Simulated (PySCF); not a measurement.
What B97-2 and PBE0 cost for C4H12OP2S

C4H12OP2S (SMILES CCP(=O)(P)CSC) has 20 atoms, and is taken here as neutral and with spin multiplicity 1. An NMR calculation at the PBE0/pcSseg-1 level (217 basis functions) finished in 42 s in PySCF, on 1 thread of an Arm Neoverse V2.

Neighbour distances include: P–P 2.23 Å, P–O 1.50 Å, C–S 1.81 Å, C–P 1.83 Å. NMR calculations, computed with PySCF 2.14.0 (with in-house routines). Settings: pcSseg-1 (217 functions); density fitting. Hardware for each run: 1 thread of an Arm Neoverse V2.

Method  Mean C shielding (ppm)  Mean H shielding (ppm)  HOMO–LUMO gap (eV)  Wall time  Notes
B97-2   160.1                   29.36                   6.22                38 s
PBE0    161.3                   29.19                   6.57                42 s       continuum solvent, cyclohexane

No ratio is drawn from the two times, since the runs differ in settings.

Each time is the wall time of a single run on a host shared with other jobs, which makes it rough. Results belong to these settings; their convergence is not shown here.
